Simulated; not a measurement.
# How long does r²SCAN take for C6H4NOP?

C6H4NOP (SMILES N#Cc1ccpc(O)c1) has 13 atoms, and is taken here as neutral and with spin multiplicity 1. A run at the r²SCAN-D4/def2-SVP level (150 basis functions) finished in 5.7 s, on 2 threads of an Intel Xeon at 2.5 GHz (Skylake/Cascade Lake). Every run below took under ten seconds.

Neighbour distances include: C–P 1.73 to 1.76 Å, C–O 1.36 Å, C–N 1.15 Å, C–C 1.37 to 1.41 Å. Single points, computed with an electronic-structure code. Hardware for each run: 2 threads of an Intel Xeon at 2.5 GHz (Skylake/Cascade Lake).
- r²SCAN-D4 (def2-SVP, 150 functions; no search from other starts): 5.7 s; energy −701.74590 hartree, HOMO–LUMO gap 3.34 eV
- HF (STO-3G, 53 functions): 0.95 s; energy −691.19610 hartree

No ratio is drawn from the two times, since the runs differ in settings.

The r²SCAN-D4/def2-SVP run was launched with `dft run input.yaml --threads 2 --pin off --max-ram 5220MiB --events-out events.jsonl --progress --plain --runs-dir runs`.

Each time is the wall time of a single run on a host shared with other jobs, which makes it rough. The times of the program are those of a development build of December 2026. Unless noted, its times include a search for a lower state from other starts. The results hold for the settings shown, and need not be converged.
